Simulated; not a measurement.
# CH6GeOSi: results and run times by method

CH6GeOSi (SMILES C[Si](=O)[GeH3]) has 10 atoms, and is taken here as neutral and with spin multiplicity 1. A run at the CCSD(T)/def2-SVP level (108 basis functions) finished in 12 s, on 2 threads of an Intel Xeon at 2.7 GHz.

Neighbour distances include: Ge–Si 2.41 Å, Si–O 1.54 Å, Si–C 1.88 Å, Ge–H 1.54 to 1.55 Å. Single points, run with an electronic-structure code. Each run used 2 threads of an Intel Xeon at 2.7 GHz.

| Method | Basis | Energy (hartree) | Correlation energy (hartree) | Wall time | Notes |
| --- | --- | --- | --- | --- | --- |
| MP2 | def2-TZVPP (236 functions) | −2481.38370 | −0.79520 | 8.7 s | 16 frozen orbitals |
| CCSD(T) | def2-SVP (108 functions) | −2480.78767 | −0.71758 | 12 s | 16 frozen orbitals |

No ratio is drawn from the two times, since the runs differ in settings.

Another geometry was used too. Neighbour distances include: Ge–Si 2.34 Å, Si–O 1.51 Å, Si–C 1.90 Å, Ge–H 1.50 Å. Single point, computed with an electronic-structure code. Settings: def2-SVP (108 functions); no search from other starts. r²SCAN-D4 took 2.2 s on 2 threads of an Intel Xeon at 2.7 GHz. Result: energy −2482.89922 hartree.

The CCSD(T)/def2-SVP run was launched with `dft run input.yaml --threads 2 --pin off --max-ram 4350MiB --events-out events.jsonl --progress --plain --runs-dir runs`.

Each time is the wall time of a single run on a host shared with other jobs, which makes it rough. The times of the program are those of a development build of December 2026. Unless noted, its times include a search for a lower state from other starts. The results hold for the settings shown, and need not be converged.
